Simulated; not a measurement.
# The cost of calculations on RuSi2

The system is a periodic cell of composition RuSi2. A run at the r²SCAN level (3 atoms, 12×12×12 k mesh) took 13 s, on 1 thread of an Intel Xeon at 2.7 GHz. Every run below took under a minute.

Starting cell: 3 atoms, edges of 3.260, 3.260 and 5.562 Å, angles of 106.9°, 106.9° and 60°, 16.07 Å³ per atom. Relaxation of cell and atoms, computed with an electronic-structure code. Settings: plane waves to 420 eV with PAW; a 7×7×4 k mesh; no spin polarisation. PBE took 34 s on 1 thread of an Intel Xeon at 2.7 GHz. Result: relaxed volume 15.09 Å³/atom, no gap.

Another cell: 3 atoms, space group R-3m, edges of 4.244 Å, angles of 53.1°, 15.09 Å³ per atom. Single point with forces and stress, computed with an electronic-structure code. Settings: plane waves to 500 eV with PAW; a 12×12×12 k mesh; no spin polarisation. r²SCAN took 13 s on 1 thread of an Intel Xeon at 2.7 GHz. Result: no gap, pressure −3.3 GPa, largest force 0.126 eV/Å.

The r²SCAN run was launched with `dft run input.yaml --threads 1 --pin off --max-ram 2560MiB --backend cpu --events-out ev --progress --plain --runs-dir out`.

Times are wall-clock times, each measured once on a host shared with other jobs, which makes it rough. The program was a development build of December 2026, and later builds may differ in speed. Results belong to these settings; their convergence is not shown here.
